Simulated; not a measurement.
# How long does CCSD(T) take for C4H7ClOSi?

C4H7ClOSi (SMILES ClC1CC=CO[SiH2]1) has 14 atoms, and is taken here as neutral and with spin multiplicity 1. A run at the CCSD(T)/def2-SVP level (141 basis functions) needed 26 s, on 4 threads of an Arm Neoverse V1. Every run below took under a minute.

Neighbour distances include: C–Cl 1.80 Å, Si–O 1.69 Å, Si–C 1.88 Å, C–O 1.35 Å. Single points, run with an electronic-structure code. Each run used 4 threads of an Arm Neoverse V1.
- MP2 (def2-TZVPP, 337 functions; 15 frozen orbitals): 11 s; energy −980.17066 hartree, correlation energy −1.19312 hartree
- CCSD(T) (def2-SVP, 141 functions; 15 frozen orbitals): 26 s; energy −979.49263 hartree, correlation energy −1.04405 hartree

No cost ratio is given, since the runs differ in settings.

Another geometry was used too. Neighbour distances include: C–Cl 1.79 Å, Si–O 1.64 Å, Si–C 1.91 Å, C–O 1.36 Å. Single point, computed with an electronic-structure code. Settings: def2-SVP (141 functions); no search from other starts. r²SCAN-D4 took 2.2 s on 4 threads of an Arm Neoverse V1. Result: energy −980.97256 hartree.

The CCSD(T)/def2-SVP run was launched with `dft run input.yaml --threads 4 --pin off --max-ram 7830MiB --events-out events.jsonl --progress --plain --runs-dir runs`.

Each time is the wall time of a single run on a shared host, where other jobs can slow it. The program was a development build of December 2026, and later builds may differ in speed. Unless noted, its times include a search for a lower state from other starts. Results belong to these settings; their convergence is not shown here.
